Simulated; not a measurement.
What r²SCAN and CCSD(T) cost for C4H4ClF3S

C4H4ClF3S (SMILES FC(F)(F)CC(=S)CCl) has 13 atoms, and is taken here as neutral and with spin multiplicity 1. A run at the CCSD(T)/def2-SVP level (154 basis functions) took 68 s, on 4 threads of an Arm Neoverse V1. Every run below took under five minutes.

Neighbour distances include: C–Cl 1.81 Å, C–S 1.64 Å, C–F 1.35 to 1.36 Å, C–C 1.51 to 1.53 Å. Single points, computed with an electronic-structure code. Each one ran with 4 threads of an Arm Neoverse V1.

Method   Basis                       Energy (hartree)  Correlation energy (hartree)  HOMO–LUMO gap (eV)  Dipole (D)  Wall time  Notes
PBE0     def2-SVPD (235 functions)   −1311.42452       –                             4.07                0.67        11 s       also forces
MP2      def2-TZVPP (357 functions)  −1311.10534       −1.75685                      –                   –           16 s       17 frozen orbitals
CCSD(T)  def2-SVP (154 functions)    −1309.95760       −1.45067                      –                   –           68 s       17 frozen orbitals

No ratio to PBE0/def2-SVPD is drawn for MP2/def2-TZVPP or CCSD(T)/def2-SVP, since the runs differ in settings.

Another geometry was used too. Neighbour distances include: C–Cl 1.80 Å, C–S 1.62 Å, C–F 1.34 Å, C–C 1.49 to 1.53 Å. Single point, run with an electronic-structure code. Settings: def2-SVP (154 functions); no search from other starts. r²SCAN-D4 took 2.5 s on 4 threads of an Arm Neoverse V1. Result: energy −1311.87045 hartree.

The CCSD(T)/def2-SVP run was launched with:
    dft run input.yaml --threads 4 --pin off --max-ram 7830MiB --events-out events.jsonl --progress --plain --runs-dir runs

Times are wall-clock times, each measured once on a host shared with other jobs, which makes it rough. The program was a development build of December 2026, and later builds may differ in speed. Unless noted, its times include a search for a lower state from other starts. The results hold for the settings shown, and need not be converged.
